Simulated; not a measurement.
# What PBE and CCSD(T) cost for Sn3Si5

Sn3Si5 has 8 atoms, and is taken here as neutral and with spin multiplicity 1. A run at the CCSD(T)/def2-SVP level (168 basis functions) took 59 s, on 4 threads of an Intel Xeon Platinum 8488C (Sapphire Rapids), building on an earlier run.

Neighbour distances: Sn–Sn 3.22 Å, Sn–Si 2.71 to 3.11 Å, Si–Si 2.28 to 2.39 Å. Single points, computed with an electronic-structure code. Settings: no search from other starts; core potential; started from an earlier run. Hardware for each run: 4 threads of an Intel Xeon Platinum 8488C (Sapphire Rapids).

| Method | Basis | Energy (hartree) | Correlation energy (hartree) | HOMO–LUMO gap (eV) | Dipole (D) | Wall time | Notes |
| --- | --- | --- | --- | --- | --- | --- | --- |
| PBE-D4 | def2-TZVP (335 functions) | −2089.83173 | – | 1.08 | 0.82 | 6.5 s | also forces |
| B97M-V | def2-TZVP (335 functions) | −2090.12652 | – | 1.23 | – | 20 s |  |
| r²SCAN-D4 | def2-TZVP (335 functions) | −2090.61787 | – | 1.22 | – | 11 s |  |
| PBE0-D4 | def2-TZVP (335 functions) | −2089.94656 | – | 2.28 | – | 18 s |  |
| CCSD(T) | def2-SVP (168 functions) | −2085.07958 | −0.89642 | – | – | 59 s | 37 frozen orbitals |

No ratio to PBE-D4/def2-TZVP is drawn for the higher levels, since the runs differ in settings.

The CCSD(T)/def2-SVP run was launched with `dft run in.yaml --threads 4 --pin off --events-out ev --progress --plain --max-ram 4787MiB`.

Each time is the wall time of a single run on a host shared with other jobs, which makes it rough. The program was a development build of December 2026, and later builds may differ in speed. Results belong to these settings; their convergence is not shown here.
